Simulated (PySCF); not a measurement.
# Timings for C6H10O: PBE, PBE0 and more

C6H10O (SMILES OC12CCCC1C2) has 17 atoms, and is taken here as neutral and with spin multiplicity 1. An NMR calculation at the PBE0/pcSseg-1 level (169 basis functions) took 21 s in PySCF, on 1 thread of an Arm Neoverse V1. Every run below took under a minute.

Neighbour distances: C–O 1.39 Å, C–C 1.50 to 1.54 Å, O–H 0.96 Å, C–H 1.08 to 1.09 Å. NMR calculations with field gradients, run with PySCF 2.14.0 (with in-house routines). Settings: pcSseg-1 (169 functions); density fitting. Each one ran with 1 thread of an Arm Neoverse V1.

| Method | Mean C shielding (ppm) | Mean H shielding (ppm) | HOMO–LUMO gap (eV) | Wall time |
| --- | --- | --- | --- | --- |
| KT3 | 149.5 | 30.40 | 5.97 | 34 s |
| PBE | 146.0 | 30.26 | 6.00 | 35 s |
| PBE0 | 152.6 | 30.36 | 8.27 | 21 s |

No ratio to PBE is drawn for PBE0, since the runs differ in settings.

Each time is the wall time of a single run on a host shared with other jobs, which makes it rough. The results hold for the settings shown, and need not be converged.
